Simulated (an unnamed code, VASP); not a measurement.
# How long does r²SCAN take for PbTeI6?

The system is a crystal of composition PbTeI6. A relaxation of cell and atoms at the r²SCAN+rVV10 level (8 atoms, 4×4×4 k mesh) needed 1.9 min in the unnamed code, on 4 threads of an Arm Neoverse V1.

Starting cell: 8 atoms, space group R-3m, edges of 8.956 Å, angles of 112.1°, 61.58 Å³ per atom. Relaxation of cell and atoms, run with the unnamed code. Settings: plane waves to 500 eV with PAW; a 4×4×4 k mesh; no spin polarisation. r²SCAN+rVV10 took 1.9 min on 4 threads of an Arm Neoverse V1. Result: relaxed volume 62.08 Å³/atom, gap 1.88 eV.

The cell is the same as at the start above. Single point with forces, stress and fields on a grid, computed with VASP 6.6.1. Settings: plane waves to 520 eV with PAW (I, Pb_d, Te); a 4×4×4 k mesh; no spin polarisation; PBEsol. Result: gap 1.75 eV, pressure 0.0 GPa, largest force 0.005 eV/Å.

The r²SCAN+rVV10 run was launched with `dft run input.yaml --threads 4 --pin off --max-ram 4608MiB --backend cpu --events-out ev --progress --plain --runs-dir out`.

Times are wall-clock times, each measured once on a shared host, where other jobs can slow it. The times of the unnamed code are those of a development build of December 2026. Gaps are read on the k mesh, which can miss the band edges. Results belong to these settings; their convergence is not shown here.
